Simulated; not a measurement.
# What PBE and CCSD(T) cost for C2H10Si2

C2H10Si2 has 14 atoms, and is taken here with a charge of +1 and with spin multiplicity 2. A run at the CCSD(T)/def2-TZVPP level (286 basis functions) finished in 42 s, on one NVIDIA H100 GPU and 2 threads of an AMD EPYC 7R13 (Zen 3). Every run below took under a minute.

Neighbour distances: Si–C 1.88 Å, C–C 1.53 Å, Si–H 1.49 Å, C–H 1.10 Å. Single points, computed with an electronic-structure code. Settings: unrestricted. Each one ran with one NVIDIA H100 GPU and 2 threads of an AMD EPYC 7R13 (Zen 3).

| Method | Basis | Energy (hartree) | Correlation energy (hartree) | Wall time | Notes |
| --- | --- | --- | --- | --- | --- |
| PBE-D4 | def2-TZVPP (286 functions) | −660.46109 | – | 7.5 s |  |
| r²SCAN-D4 | def2-TZVPP (286 functions) | −660.77209 | – | 12 s |  |
| B3LYP-D4 | def2-TZVPP (286 functions) | −660.94329 | – | 8.0 s |  |
| PBE0-D4 | def2-TZVPP (286 functions) | −660.52952 | – | 7.0 s |  |
| ωB97M-V | def2-TZVPP (286 functions) | −660.75407 | – | 21 s |  |
| B2PLYP | def2-TZVPP (286 functions) | −660.54031 | – | 18 s | 12 frozen orbitals |
| MP2 | def2-QZVPP (554 functions) | −659.74162 | −0.62059 | 21 s | 12 frozen orbitals |
| CCSD(T) | def2-TZVPP (286 functions) | −659.78403 | −0.68570 | 42 s | 12 frozen orbitals |

No ratio to PBE-D4/def2-TZVPP is drawn for the higher levels, because of different settings or searches for a lower state. The T1 diagnostic reaches 0.074, so coupled cluster is less dependable here than usual.

The CCSD(T)/def2-TZVPP run was launched with `dft run in.yaml --threads 2 --pin off --events-out ev --progress --plain --max-ram 32768MiB --backend cuda --devices 0, --max-vram 18GiB`.

Times are wall-clock times, each measured once on a host shared with other jobs, which makes it rough. Other jobs may have used the GPU too. The times of the program are those of a development build of December 2026. Unless noted, its times include a search for a lower state from other starts. The results hold for the settings shown, and need not be converged.
